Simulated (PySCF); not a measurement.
# GaSiH4O at 2 levels of theory: results, times and hardware

GaSiH4O (SMILES [SiH2]=[O+][GaH2]) has 7 atoms, and is taken here with a charge of +1 and with spin multiplicity 1. A run at the PBE0-D3(BJ)/def2-TZVP level (140 basis functions) finished in 5.3 s in PySCF, on 1 thread of an Arm Neoverse N1. Every run below took under ten seconds.

Neighbour distances: Ga–O 1.97 Å, Si–O 1.55 Å, Ga–H 1.54 Å, Si–H 1.45 Å. Single points, run with PySCF 2.14.0 (with in-house routines). Settings: density fitting. Each run used 1 thread of an Arm Neoverse N1.

| Method | Basis | Energy (hartree) | HOMO–LUMO gap (eV) | Wall time |
| --- | --- | --- | --- | --- |
| B3LYP-D3(BJ) | cc-pVDZ (79 functions) | −2291.76488 | 5.27 | 2.9 s |
| PBE0-D3(BJ) | def2-TZVP (140 functions) | −2291.31223 | 5.71 | 5.3 s |

No ratio is drawn from the two times, since the runs differ in settings.

Times are wall-clock times, each measured once on a host shared with other jobs, which makes it rough. Results belong to these settings; their convergence is not shown here.
